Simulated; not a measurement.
# The cost of calculations on BH

BH has 2 atoms, and is taken here with a charge of +1 and with spin multiplicity 4, which need not be its ground state. A run at the full CI/cc-pVQZ level (85 basis functions) needed 5.5 s, on 1 thread of an Intel Xeon Platinum 8259CL (Cascade Lake). Every run below took under a minute.

Neighbour distances: B–H 1.19 Å. Single points, computed with an electronic-structure code. Hardware for each run: 1 thread of an Intel Xeon Platinum 8259CL (Cascade Lake).

| Method | Basis | Energy (hartree) | Correlation energy (hartree) | Wall time | Notes |
| --- | --- | --- | --- | --- | --- |
| PBE | cc-pVQZ (85 functions) | −24.62998 | – | 0.96 s | unrestricted |
| revPBE | cc-pVQZ (85 functions) | −24.67312 | – | 0.93 s | unrestricted |
| r²SCAN | cc-pVQZ (85 functions) | −24.67101 | – | 1.5 s | unrestricted; also forces |
| HF | cc-pVQZ (85 functions) | −24.59545 | – | 0.24 s | unrestricted |
| B3LYP | cc-pVQZ (85 functions) | −24.67293 | – | 0.72 s | unrestricted |
| CAM-B3LYP | cc-pVQZ (85 functions) | −24.64657 | – | 0.84 s | unrestricted |
| PBE0 | cc-pVQZ (85 functions) | −24.64111 | – | 0.90 s | unrestricted; also forces |
| B2PLYP | cc-pVQZ (85 functions) | −24.64648 | – | 1.2 s | 1 frozen orbital; unrestricted |
| RPA@PBE | cc-pVQZ (85 functions) | −24.67380 | −0.08245 | 1.4 s | 1 frozen orbital; unrestricted |
| SC-NEVPT2(3,5) | def2-mTZVP (22 functions) | −24.59244 | – | 0.27 s | frozen core; restricted open-shell |
| CCSD(T) | cc-pVQZ (85 functions) | −24.60945 | −0.01399 | 9.0 s | 1 frozen orbital; unrestricted; also forces |
| CCSDT | cc-pVQZ (85 functions) | −24.60947 | −0.01401 | 19 s | 1 frozen orbital; unrestricted |
| full CI | cc-pVQZ (85 functions) | −24.60941 | – | 5.5 s | 1 frozen orbital; restricted open-shell |

No ratio to PBE/cc-pVQZ is drawn for the higher levels, because of different settings or searches for a lower state.

The full CI/cc-pVQZ run was launched with `dft run in.yaml --threads 1 --pin off --events-out ev --progress --plain --max-ram 2393MiB`.

Each time is the wall time of a single run on a shared host, where other jobs can slow it. The times of the program are those of a development build of December 2026. Unless noted, its times include a search for a lower state from other starts. The results hold for the settings shown, and need not be converged.
